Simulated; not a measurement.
How long does r²SCAN take for Si2HF2?

Si2HF2 has 5 atoms, and is taken here with a charge of +1 and with spin multiplicity 1. A run at the r²SCAN-D4/def2-SVP level (69 basis functions) needed 1.5 s, on 1 thread of an Intel Xeon Platinum 8259CL (Cascade Lake). Every run below took under ten seconds.

Neighbour distances: Si–F 1.60 Å. No bond of normal length joins SiF, SiF and H, which come within 1.78 Å. Single points, computed with an electronic-structure code. Each run used 1 thread of an Intel Xeon Platinum 8259CL (Cascade Lake).

Method     Basis                    Energy (hartree)  HOMO–LUMO gap (eV)  Wall time  Notes
r²SCAN-D4  def2-SVP (69 functions)  −778.51865        3.39                1.5 s      no search from other starts
HF         STO-3G (29 functions)    −767.65880        –                   0.20 s

No cost ratio is given, since the runs differ in settings.

The r²SCAN-D4/def2-SVP run was launched with:
    dft run input.yaml --threads 1 --pin off --max-ram 2610MiB --events-out events.jsonl --progress --plain --runs-dir runs

Times are wall-clock times, each measured once on a shared host, where other jobs can slow it. The program was a development build of December 2026, and later builds may differ in speed. Unless noted, its times include a search for a lower state from other starts. Results belong to these settings; their convergence is not shown here.
